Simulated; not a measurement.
# The cost of calculations on Si3PH8Br

Si3PH8Br (SMILES P[SiH2][SiH2][SiH2]Br) has 13 atoms, and is taken here as neutral and with spin multiplicity 1. A run at the CCSD(T)/def2-SVP level (144 basis functions) finished in 26 s, on 2 threads of an Intel Xeon at 2.7 GHz. Every run below took under a minute.

Neighbour distances include: Si–Br 2.26 Å, Si–P 2.29 Å, Si–Si 2.36 Å, P–H 1.43 Å. Single points, computed with an electronic-structure code. Each one ran with 2 threads of an Intel Xeon at 2.7 GHz.
- MP2 (def2-TZVPP, 328 functions; 29 frozen orbitals): 17 s; energy −3785.50863 hartree, correlation energy −0.80490 hartree
- CCSD(T) (def2-SVP, 144 functions; 29 frozen orbitals): 26 s; energy −3784.70974 hartree, correlation energy −0.74959 hartree

No ratio is drawn from the two times, since the runs differ in settings.

Another geometry was used too. Neighbour distances include: Si–Br 2.25 Å, Si–P 2.24 Å, Si–Si 2.32 to 2.33 Å, P–H 1.38 Å. Single point, run with an electronic-structure code. Settings: def2-SVP (144 functions); no search from other starts. r²SCAN-D4 took 3.3 s on 2 threads of an Intel Xeon at 2.7 GHz. Result: energy −3788.02911 hartree, HOMO–LUMO gap 5.05 eV.

The CCSD(T)/def2-SVP run was launched with `dft run input.yaml --threads 2 --pin off --max-ram 5220MiB --events-out events.jsonl --progress --plain --runs-dir runs`.

Each time is the wall time of a single run on a host shared with other jobs, which makes it rough. The program was a development build of December 2026, and later builds may differ in speed. Unless noted, its times include a search for a lower state from other starts. Results belong to these settings; their convergence is not shown here.
